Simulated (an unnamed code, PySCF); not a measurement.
What r²SCAN and CCSD(T) cost for C5H4O

C5H4O (SMILES CC#CC=C=O) has 10 atoms, and is taken here as neutral and with spin multiplicity 1. A run at the CCSD(T)/def2-SVP level (104 basis functions) finished in 8.1 s in the unnamed code, on 2 threads of an Arm Neoverse V2.

Neighbour distances: C–O 1.16 Å, C–C 1.22 to 1.45 Å, C–H 1.10 Å. Single points, computed with the unnamed code. Each run used 2 threads of an Arm Neoverse V2.

Method   Basis                       Energy (hartree)  Correlation energy (hartree)  Wall time  Notes
MP2      def2-TZVPP (242 functions)  −267.54235        −0.99965                      4.2 s      6 frozen orbitals
CCSD(T)  def2-SVP (104 functions)    −267.12346        −0.88639                      8.1 s      6 frozen orbitals

No cost ratio is given, since the runs differ in settings.

Another geometry was used too. Neighbour distances: C–O 1.16 Å, C–C 1.20 to 1.45 Å, C–H 1.08 to 1.09 Å. NMR calculation with field gradients and fields on a grid, run with PySCF 2.14.0 (with in-house routines). Settings: pcSseg-1 (122 functions); density fitting; PBE0. Result: mean C shielding 107.2 ppm, mean H shielding 29.15 ppm, HOMO–LUMO gap 5.06 eV.

Neighbour distances: C–O 1.16 Å, C–C 1.20 to 1.45 Å, C–H 1.08 to 1.09 Å. Single point, run with the unnamed code. Settings: def2-SVP (104 functions); no search from other starts. r²SCAN-D4 took 1.4 s on 2 threads of an Arm Neoverse V2. Result: energy −267.71135 hartree.

The CCSD(T)/def2-SVP run was launched with:
    dft run input.yaml --threads 2 --pin off --max-ram 4350MiB --events-out events.jsonl --progress --plain --runs-dir runs

Times are wall-clock times, each measured once on a shared host, where other jobs can slow it. The unnamed code was a development build of December 2026, and later builds may differ in speed. Unless noted, its times include a search for a lower state from other starts. The results hold for the settings shown, and need not be converged.
